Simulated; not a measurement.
The cost of calculations on GaAlPH

GaAlPH has 4 atoms, and is taken here as neutral and with spin multiplicity 3, which need not be its ground state. A run at the CCSDT(Q)/cc-pVDZ level (68 basis functions) needed 6.7 min, on 1 thread of an Arm Neoverse N1. Every run below took under ten minutes.

Neighbour distances: Ga–Al 2.64 Å, Al–P 2.18 Å, Al–H 1.72 Å. Single points, computed with an electronic-structure code. Each one ran with 1 thread of an Arm Neoverse N1.

Method    Basis                   Energy (hartree)  Correlation energy (hartree)  Wall time  Notes
PBE       cc-pVDZ (68 functions)  −2508.54050       –                             25 s       unrestricted
B97M-V    cc-pVDZ (68 functions)  −2508.60708       –                             1.8 min    unrestricted
r²SCAN    cc-pVDZ (68 functions)  −2509.05397       –                             68 s       unrestricted
HF        cc-pVDZ (68 functions)  −2506.39208       –                             27 s       unrestricted
B3LYP     cc-pVDZ (68 functions)  −2509.21052       –                             26 s       unrestricted
PBE0      cc-pVDZ (68 functions)  −2508.62448       –                             29 s       unrestricted
ωB97M-V   cc-pVDZ (68 functions)  −2508.97079       –                             1.7 min    unrestricted
B2PLYP    cc-pVDZ (68 functions)  −2508.44586       –                             53 s       24 frozen orbitals; unrestricted
MP2       STO-3G (37 functions)   −2477.45080       −0.04428                      19 s       24 frozen orbitals; unrestricted; also forces
RPA@PBE   cc-pVDZ (68 functions)  −2506.74189       −0.40176                      38 s       24 frozen orbitals; unrestricted
CCSD(T)   cc-pVDZ (68 functions)  −2506.63318       −0.25747                      1.7 min    24 frozen orbitals; restricted open-shell
CCSDT(Q)  cc-pVDZ (68 functions)  −2506.63728       −0.26157                      6.7 min    24 frozen orbitals; restricted open-shell

No ratio to PBE/cc-pVDZ is drawn for the higher levels, because of different settings or searches for a lower state. Some correlated runs don't start from the lowest Hartree–Fock determinant. ⟨S²⟩ of the unrestricted determinant reaches 3.26, against 2.00 for a pure spin state. CCSDT(Q)/cc-pVDZ lies 4.10 millihartree below CCSD(T)/cc-pVDZ. The T1 diagnostic reaches 0.051, so coupled cluster is less dependable here than usual.

The CCSDT(Q)/cc-pVDZ run was launched with:
    dft run in.yaml --threads 1 --pin off --events-out ev --progress --plain --max-ram 2393MiB

Times are wall-clock times, each measured once on a host shared with other jobs, which makes it rough. The program was a development build of December 2026, and later builds may differ in speed. Unless noted, its times include a search for a lower state from other starts. The results hold for the settings shown, and need not be converged.
